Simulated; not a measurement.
CH3AlFI at 3 levels of theory: results, times and hardware

CH3AlFI (SMILES F[CH2][AlH][I]) has 7 atoms, and is taken here as neutral and with spin multiplicity 3, which need not be its ground state. A run at the PBE0-D4/def2-mTZVPP level (116 basis functions) took 10 s, on 2 threads of an Arm Neoverse V2. Every run below took under a minute.

Neighbour distances include: Al–I 2.46 Å, Al–C 1.98 Å, C–F 1.39 Å, Al–H 1.58 Å. Single points, run with an electronic-structure code. Settings: unrestricted; core potential. Each one ran with 2 threads of an Arm Neoverse V2.

Method              Basis                        Energy (hartree)  Dipole (D)  Wall time  Notes
CAM-B3LYP           def2-TZVPP (196 functions)   −679.78306        0.27        27 s       also forces
PBE0-D4             def2-mTZVPP (116 functions)  −679.48970        0.67        10 s       also forces
revPBE0-D3(BJ)-ATM  def2-mTZVP (105 functions)   −679.67522        –           6.5 s

No ratio to CAM-B3LYP/def2-TZVPP is drawn for PBE0-D4/def2-mTZVPP or revPBE0-D3(BJ)-ATM/def2-mTZVP, since the runs differ in settings.

The PBE0-D4/def2-mTZVPP run was launched with:
    dft run in.yaml --threads 2 --pin off --events-out ev --progress --plain --max-ram 4352MiB

Times are wall-clock times, each measured once on a host shared with other jobs, which makes it rough. The program was a development build of December 2026, and later builds may differ in speed. Unless noted, its times include a search for a lower state from other starts. The results hold for the settings shown, and need not be converged.
